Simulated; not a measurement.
# SiNHSe2: results and run times by method

SiNHSe2 (SMILES N#[SiH].[Se]=[Se]) has 5 atoms, and is taken here as neutral and with spin multiplicity 1. A run at the r²SCAN-D4/def2-SVP level (101 basis functions) took 7.8 s, on 1 thread of an Intel Xeon at 2.5 GHz (Skylake/Cascade Lake).

Neighbour distances: Se–Se 2.16 Å, Si–N 1.56 Å, Si–H 1.44 Å. No bond of normal length joins SiNH and Se2, which come within 2.86 Å. Single points, run with an electronic-structure code. Hardware for each run: 1 thread of an Intel Xeon at 2.5 GHz (Skylake/Cascade Lake).

| Method | Basis | Energy (hartree) | Wall time | Notes |
| --- | --- | --- | --- | --- |
| r²SCAN-D4 | def2-SVP (101 functions) | −5147.00615 | 7.8 s | no search from other starts |
| HF | STO-3G (51 functions) | −5086.79402 | 4.5 s |  |

No cost ratio is given, since the runs differ in settings.

The r²SCAN-D4/def2-SVP run was launched with `dft run input.yaml --threads 1 --pin off --max-ram 2610MiB --events-out events.jsonl --progress --plain --runs-dir runs`.

Times are wall-clock times, each measured once on a shared host, where other jobs can slow it. The times of the program are those of a development build of December 2026. Unless noted, its times include a search for a lower state from other starts. Results belong to these settings; their convergence is not shown here.
